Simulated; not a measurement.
# Zn3O4 at 6 levels of theory: results, times and hardware

Zn3O4 has 7 atoms, and is taken here as neutral and with spin multiplicity 1. A run at the CCSD(T)/def2-SVP level (149 basis functions) finished in 33 s, on 4 threads of an Intel Xeon Platinum 8259CL (Cascade Lake), building on an earlier run. Every run below took under a minute.

Neighbour distances: Zn–Zn 2.34 to 2.64 Å, Zn–O 1.80 to 1.89 Å, O–O 1.44 to 1.48 Å. Single points, computed with an electronic-structure code. Settings: no search from other starts; started from an earlier run. Each run used 4 threads of an Intel Xeon Platinum 8259CL (Cascade Lake).

| Method | Basis | Energy (hartree) | Correlation energy (hartree) | HOMO–LUMO gap (eV) | Dipole (D) | Wall time | Notes |
| --- | --- | --- | --- | --- | --- | --- | --- |
| PBE-D4 | def2-TZVP (268 functions) | −5638.01854 | – | 1.98 | 4.08 | 5.5 s | also forces |
| revPBE-D4 | def2-TZVP (268 functions) | −5638.66981 | – | 2.00 | – | 3.9 s |  |
| r²SCAN-D4 | def2-TZVP (268 functions) | −5638.91498 | – | 2.39 | – | 7.0 s |  |
| PBE0-D4 | def2-TZVP (268 functions) | −5638.02071 | – | 4.08 | – | 12 s |  |
| r²SCAN0-D4 | def2-TZVP (268 functions) | −5638.71988 | – | 4.39 | – | 12 s |  |
| CCSD(T) | def2-SVP (149 functions) | −5633.32676 | −1.65424 | – | – | 33 s | 31 frozen orbitals |

No ratio to PBE-D4/def2-TZVP is drawn for the higher levels, since the runs differ in settings.

The CCSD(T)/def2-SVP run was launched with `dft run in.yaml --threads 4 --pin off --events-out ev --progress --plain --max-ram 4787MiB`.

Each time is the wall time of a single run on a shared host, where other jobs can slow it. The program was a development build of December 2026, and later builds may differ in speed. Results belong to these settings; their convergence is not shown here.
